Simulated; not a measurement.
GeNH2SF at 3 levels of theory: results, times and hardware

GeNH2SF (SMILES N[S]#[Ge][F]) has 6 atoms, and is taken here as neutral and with spin multiplicity 1. A run at the CCSD(T)/def2-TZVP level (159 basis functions) needed 66 s, on 2 threads of an Arm Neoverse V1. Every run below took under five minutes.

Neighbour distances: Ge–S 2.27 Å, Ge–F 1.84 Å, N–S 1.73 Å, N–H 1.01 to 1.02 Å. Single points, computed with an electronic-structure code. Hardware for each run: 2 threads of an Arm Neoverse V1.

Method     Basis                    Energy (hartree)  Wall time  Notes
r²SCAN-D4  def2-SVP (88 functions)  −2630.41732       1.8 s      no search from other starts
HF         STO-3G (39 functions)    −2597.83489       0.20 s

No ratio is drawn from the two times, since the runs differ in settings.

Another geometry was used too. Neighbour distances: Ge–S 2.27 Å, Ge–F 1.79 Å, N–S 1.76 Å, N–H 1.02 Å. Single point, run with an electronic-structure code. Settings: def2-TZVP (159 functions). CCSD(T) (16 frozen orbitals) took 66 s on 2 threads of an Arm Neoverse V1. Result: energy −2628.98116 hartree, correlation energy −0.91633 hartree.

The CCSD(T)/def2-TZVP run was launched with:
    dft run input.yaml --threads 2 --pin off --max-ram 4350MiB --events-out events.jsonl --progress --plain --runs-dir runs

Times are wall-clock times, each measured once on a shared host, where other jobs can slow it. The times of the program are those of a development build of December 2026. Unless noted, its times include a search for a lower state from other starts. The results hold for the settings shown, and need not be converged.
